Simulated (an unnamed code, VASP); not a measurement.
# TlSbS2: results and run times by method

The system is a crystal of composition TlSbS2. A relaxation of cell and atoms at the r²SCAN+rVV10 level (8 atoms, 6×4×4 k mesh) finished in 3.5 h in VASP, with 1 MPI rank on an Intel Xeon.

Starting cell: 8 atoms, space group Pmmn, edges of 3.940, 5.741 and 8.697 Å, angles of 90°, 24.59 Å³ per atom. Relaxation of cell and atoms, run with VASP 6.6.1. Settings: plane waves to 550 eV with PAW (S, Sb, Tl_d); a 6×4×4 k mesh; no spin polarisation. r²SCAN+rVV10 took 3.5 h with 1 MPI rank on an Intel Xeon. Result: relaxed volume 25.34 Å³/atom, no gap.

The time of r²SCAN+rVV10 includes a first relaxation with PBE, which took 33 min.

Starting cell: 8 atoms, space group Pmmn, edges of 3.636, 5.142 and 7.272 Å, angles of 90°, 17.00 Å³ per atom. Relaxation of cell and atoms, computed with the unnamed code. Settings: plane waves to 420 eV with PAW; a 6×4×4 k mesh; no spin polarisation; PBEsol. Result: relaxed volume 24.59 Å³/atom, no gap.

Each step of the r²SCAN+rVV10 run was launched with `mpirun -np 1 vasp_std > vasp.out`.

Each time is the wall time of a single run on a shared host, where other jobs can slow it. The results hold for the settings shown, and need not be converged.
